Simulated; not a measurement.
# InBSiH5O at 2 levels of theory: results, times and hardware

InBSiH5O has 9 atoms, and is taken here as neutral and with spin multiplicity 2. A run at the r²SCAN-D4/def2-SVP level (97 basis functions) finished in 2.4 s, on 2 threads of an Intel Xeon 6975P-C (Granite Rapids). Every run below took under ten seconds.

Neighbour distances include: In–O 2.11 Å, Si–O 1.70 Å, B–Si 2.10 Å, B–O 1.47 Å. Single points, computed with an electronic-structure code. Settings: unrestricted. Hardware for each run: 2 threads of an Intel Xeon 6975P-C (Granite Rapids).

| Method | Basis | Energy (hartree) | Wall time | Notes |
| --- | --- | --- | --- | --- |
| r²SCAN-D4 | def2-SVP (97 functions) | −582.51303 | 2.4 s | no search from other starts; core potential |
| HF | STO-3G (51 functions) | −6069.53939 | 1.2 s |  |

No ratio is drawn from the two times, since the runs differ in settings.

The r²SCAN-D4/def2-SVP run was launched with `dft run input.yaml --threads 2 --pin off --max-ram 4350MiB --events-out events.jsonl --progress --plain --runs-dir runs`.

Each time is the wall time of a single run on a shared host, where other jobs can slow it. The times of the program are those of a development build of December 2026. Unless noted, its times include a search for a lower state from other starts. Results belong to these settings; their convergence is not shown here.
